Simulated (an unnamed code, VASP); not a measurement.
# What PBE and HSE06 cost for MnPt3

The system is a crystal of composition MnPt3. A run at the HSE06 level (4 atoms, 4×4×4 k mesh) finished in 1.8 min in the unnamed code, on 2 threads of an Intel Xeon at 2.5 GHz (Skylake/Cascade Lake).

Cell: 4 atoms, space group Pm-3m, edges of 3.900 Å, angles of 90°, 14.83 Å³ per atom. Single points with forces and stress, computed with the unnamed code. Settings: spin-polarised.

| Method | Basis | k mesh | Gap (eV) | Pressure (GPa) | Net moment (μB) | Wall time | Hardware | Notes |
| --- | --- | --- | --- | --- | --- | --- | --- | --- |
| PBE | PAW, 420 eV | 7×7×7 | none | 4.8 | 4.23 | 4.9 s | 1 thread, Intel Xeon at 2.3 GHz |  |
| PBEsol | PAW, 420 eV | 7×7×7 | none | −4.9 | 4.21 | 7.5 s | 1 thread, Intel Xeon at 2.3 GHz |  |
| r²SCAN | PAW, 500 eV | 8×8×8 | none | 4.2 | 5.60 | 33 s | 2 threads, AMD EPYC 7B13 (Zen 3) | total moment held; also fields on a grid |
| HSE06 | PAW, 420 eV | 4×4×4 | none | 2.9 | 5.16 | 1.8 min | 2 threads, Intel Xeon at 2.5 GHz (Skylake/Cascade Lake) | also DOS and fields on a grid |
| PBE0 | PAW, 420 eV | 4×4×4 | none | 3.1 | 5.09 | 2.0 min | 2 threads, Intel Xeon at 2.5 GHz (Skylake/Cascade Lake) | also DOS |
| r²SCAN50 | PAW, 500 eV | 4×4×4 | none | 0.1 | 5.66 | 1.7 min | 1 × NVIDIA H100 + 2 threads, AMD EPYC 7R13 (Zen 3) |  |

No ratio to PBE is drawn for the higher levels, since the runs differ in hardware and settings.

The starting cell is the same as above. Relaxations of cell and atoms, run with VASP 6.6.1. Further output: populations. Settings: a 12×12×12 k mesh; spin-polarised.

| Method | Basis | Relaxed volume (Å³/atom) | Gap (eV) | Net moment (μB) | Notes |
| --- | --- | --- | --- | --- | --- |
| PBEsol+U | PAW (Mn_pv, Pt), 500 eV | 14.71 | none | 4.31 | U = 2 eV on Mn |
| r²SCAN | PAW (Mn_pv, Pt), 600 eV | 14.97 | none | 4.56 |  |

The HSE06 run was launched with `dft run input.yaml --threads 2 --pin off --max-ram 5632MiB --backend cpu --events-out ev --progress --plain --runs-dir out`.

Times are wall-clock times, each measured once on a host shared with other jobs, which makes it rough. Other jobs may have used the GPU too. The times of the unnamed code are those of a development build of December 2026. With spin, its times can include a search for a lower state. Some runs may not have reached the lowest state. Results belong to these settings; their convergence is not shown here.
